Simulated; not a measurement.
# How long does r²SCAN take for C4H8Li?

C4H8Li has 13 atoms, and is taken here as neutral and with spin multiplicity 2. A run at the r²SCAN-D4/def2-SVP level (105 basis functions) took 4.8 s, on 2 threads of an Arm Neoverse V1. Every run below took under ten seconds.

Neighbour distances: C–C 1.36 to 1.48 Å, Li–C 2.15 to 2.51 Å, C–H 1.08 to 1.13 Å. Single points, run with an electronic-structure code. Settings: unrestricted. Hardware for each run: 2 threads of an Arm Neoverse V1.
- r²SCAN-D4 (def2-SVP, 105 functions; no search from other starts): 4.8 s; energy −164.48210 hartree
- HF (STO-3G, 33 functions): 0.24 s; energy −161.55357 hartree

No ratio is drawn from the two times, since the runs differ in settings. ⟨S²⟩ of the unrestricted determinant reaches 0.96, against 0.75 for a pure spin state.

The r²SCAN-D4/def2-SVP run was launched with `dft run input.yaml --threads 2 --pin off --max-ram 4350MiB --events-out events.jsonl --progress --plain --runs-dir runs`.

Times are wall-clock times, each measured once on a host shared with other jobs, which makes it rough. The program was a development build of December 2026, and later builds may differ in speed. Unless noted, its times include a search for a lower state from other starts. The results hold for the settings shown, and need not be converged.
